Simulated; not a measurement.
# Cd2Se at 9 levels of theory: results, times and hardware

Cd2Se has 3 atoms, and is taken here as neutral and with spin multiplicity 1. A run at the RPA@PBE/def2-TZVP level (128 basis functions) needed 2.6 s, on 4 threads of an Arm Neoverse V2, building on an earlier run. Every run below took under ten seconds.

Neighbour distances: Cd–Se 2.53 Å. Single points, run with an electronic-structure code. Settings: no search from other starts. Each run used 4 threads of an Arm Neoverse V2.

| Method | Basis | Energy (hartree) | Correlation energy (hartree) | HOMO–LUMO gap (eV) | Dipole (D) | Wall time | Notes |
| --- | --- | --- | --- | --- | --- | --- | --- |
| PBE-D4 | def2-TZVP (128 functions) | −2736.77767 | – | 0.98 | 0.01 | 1.2 s | core potential; started from an earlier run; also forces |
| r²SCAN-D4 | def2-TZVP (128 functions) | −2737.21839 | – | 1.17 | – | 2.6 s | core potential; started from an earlier run |
| HF | STO-3G (72 functions) | −13196.68232 | – | 5.25 | – | 0.60 s |  |
| B3LYP-D4 | def2-TZVP (128 functions) | −2737.27741 | – | 2.12 | – | 1.6 s | core potential; started from an earlier run |
| CAM-B3LYP-D4 | def2-TZVP (128 functions) | −2737.16538 | – | 4.03 | – | 1.8 s | core potential; started from an earlier run |
| r²SCAN0-D4 | def2-TZVP (128 functions) | −2737.12874 | – | 2.53 | – | 2.9 s | core potential; started from an earlier run |
| PBE-QIDH | def2-TZVP (128 functions) | −2736.24778 | – | – | – | 2.5 s | 9 frozen orbitals; core potential; started from an earlier run |
| MP2 | def2-TZVP (128 functions) | −2734.87063 | −1.29004 | – | – | 1.4 s | 9 frozen orbitals; core potential; started from an earlier run |
| RPA@PBE | def2-TZVP (128 functions) | −2735.23018 | −1.70231 | – | – | 2.6 s | 9 frozen orbitals; core potential; started from an earlier run |

No ratio to PBE-D4/def2-TZVP is drawn for the higher levels, since the runs differ in settings.

The RPA@PBE/def2-TZVP run was launched with `dft run in.yaml --threads 4 --pin off --events-out ev --progress --plain --max-ram 3916MiB`.

Times are wall-clock times, each measured once on a host shared with other jobs, which makes it rough. The times of the program are those of a development build of December 2026. Results belong to these settings; their convergence is not shown here.
